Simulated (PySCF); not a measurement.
C4H10Al: results and run times by method

C4H10Al (SMILES C=[C](C)[AlH2-][CH3]) has 15 atoms, and is taken here with a charge of −1 and with spin multiplicity 1. A run at the HSE06/ma-def2-SVP level (144 basis functions) finished in 11 s in PySCF, on 1 thread of an Intel Xeon at 2.7 GHz.

Neighbour distances: Al–C 2.03 to 2.04 Å, C–C 1.34 to 1.51 Å, Al–H 1.65 Å, C–H 1.10 to 1.11 Å. Single points, run with PySCF 2.14.0 (with in-house routines). Settings: ma-def2-SVP (144 functions); density fitting. Hardware for each run: 1 thread of an Intel Xeon at 2.7 GHz.

Method  Energy (hartree)  HOMO–LUMO gap (eV)  Wall time  Notes
HSE06   −400.49178        5.93                11 s       continuum solvent, benzonitrile
M06-2X  −400.66490        7.68                22 s       continuum solvent, dichloromethane

No ratio is drawn from the two times, since the runs differ in settings.

Each time is the wall time of a single run on a host shared with other jobs, which makes it rough. Results belong to these settings; their convergence is not shown here.
